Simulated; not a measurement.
# The cost of calculations on B4O5

B4O5 has 9 atoms, and is taken here as neutral and with spin multiplicity 3, which need not be its ground state. A run at the PBE0-D4/def2-TZVP level (279 basis functions) needed 10 s, on 4 threads of an Arm Neoverse V1. Every run below took under a minute.

Neighbour distances: B–O 1.22 to 1.40 Å, B–B 1.58 Å. Single points, computed with an electronic-structure code. Settings: def2-TZVP (279 functions); unrestricted; no search from other starts. Hardware for each run: 4 threads of an Arm Neoverse V1.

| Method | Energy (hartree) | Wall time | Notes |
| --- | --- | --- | --- |
| PBE-D4 | −475.34387 | 5.5 s | started from an earlier run |
| r²SCAN-D4 | −475.63456 | 10 s | started from an earlier run |
| PBE0-D4 | −475.33548 | 10 s |  |

No ratio to PBE-D4 is drawn for r²SCAN-D4 or PBE0-D4, because of different settings or a start from an earlier run.

The PBE0-D4 run was launched with `dft run in.yaml --threads 4 --pin off --events-out ev --progress --plain --max-ram 4787MiB`.

Times are wall-clock times, each measured once on a shared host, where other jobs can slow it. The program was a development build of December 2026, and later builds may differ in speed. Results belong to these settings; their convergence is not shown here.
